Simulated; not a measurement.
# Ta2Si2 at 7 levels of theory: results, times and hardware

Ta2Si2 has 4 atoms, and is taken here as neutral and with spin multiplicity 5, which need not be its ground state. A run at the RPA@PBE/def2-TZVP level (154 basis functions) needed 8.0 s, on 4 threads of an Arm Neoverse V1, building on an earlier run. Every run below took under a minute.

Neighbour distances: Ta–Ta 2.52 Å, Ta–Si 2.42 to 2.54 Å, Si–Si 2.25 Å. Single points, computed with an electronic-structure code. Settings: def2-TZVP (154 functions); unrestricted; no search from other starts; core potential; started from an earlier run. Each one ran with 4 threads of an Arm Neoverse V1.

| Method | Energy (hartree) | Correlation energy (hartree) | Wall time | Notes |
| --- | --- | --- | --- | --- |
| PBE-D4 | −692.64899 | – | 5.5 s |  |
| revPBE-D4 | −692.89153 | – | 5.5 s |  |
| r²SCAN-D4 | −692.85317 | – | 15 s |  |
| B3LYP-D4 | −692.91204 | – | 16 s |  |
| CAM-B3LYP-D4 | −692.69810 | – | 19 s |  |
| PBE0-D4 | −692.58088 | – | 11 s |  |
| RPA@PBE | −691.65445 | −1.32884 | 8.0 s | 10 frozen orbitals |

No ratio to PBE-D4 is drawn for the higher levels, because of a start from an earlier run.

The RPA@PBE run was launched with `dft run in.yaml --threads 4 --pin off --events-out ev --progress --plain --max-ram 3916MiB`.

Each time is the wall time of a single run on a host shared with other jobs, which makes it rough. The times of the program are those of a development build of December 2026. The results hold for the settings shown, and need not be converged.
